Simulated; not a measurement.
What PBE and CCSD(T) cost for InSn3

InSn3 has 4 atoms, and is taken here as neutral and with spin multiplicity 2. A run at the CCSD(T)/def2-SVP level (104 basis functions) finished in 49 s, on 4 threads of an Arm Neoverse V2, building on an earlier run. Every run below took under a minute.

Neighbour distances: Sn–Sn 2.80 to 3.22 Å, In–Sn 2.99 Å. Single points, computed with an electronic-structure code. Settings: unrestricted; no search from other starts; core potential; started from an earlier run. Each one ran with 4 threads of an Arm Neoverse V2.

Method     Basis                      Energy (hartree)  Correlation energy (hartree)  Dipole (D)  Wall time  Notes
LDA        def2-TZVP (200 functions)  −831.86346        –                             –           2.1 s
PBE-D4     def2-TZVP (200 functions)  −833.17493        –                             1.31        4.7 s      also forces
r²SCAN-D4  def2-TZVP (200 functions)  −833.46714        –                             –           11 s
PBE0-D4    def2-TZVP (200 functions)  −833.17927        –                             –           9.5 s
PBE-QIDH   def2-TZVP (200 functions)  −832.36612        –                             –           21 s       16 frozen orbitals
MP2        def2-TZVP (200 functions)  −830.55810        −1.20758                      –           14 s       16 frozen orbitals
RPA@PBE    def2-TZVP (200 functions)  −830.90728        −1.62216                      –           12 s       16 frozen orbitals
CCSD(T)    def2-SVP (104 functions)   −829.74736        −0.41677                      –           49 s       16 frozen orbitals

No ratio to PBE-D4/def2-TZVP is drawn for the higher levels, since the runs differ in settings. ⟨S²⟩ of the unrestricted determinant reaches 1.29, against 0.75 for a pure spin state.

The CCSD(T)/def2-SVP run was launched with:
    dft run in.yaml --threads 4 --pin off --events-out ev --progress --plain --max-ram 4787MiB

Times are wall-clock times, each measured once on a shared host, where other jobs can slow it. The times of the program are those of a development build of December 2026. The results hold for the settings shown, and need not be converged.
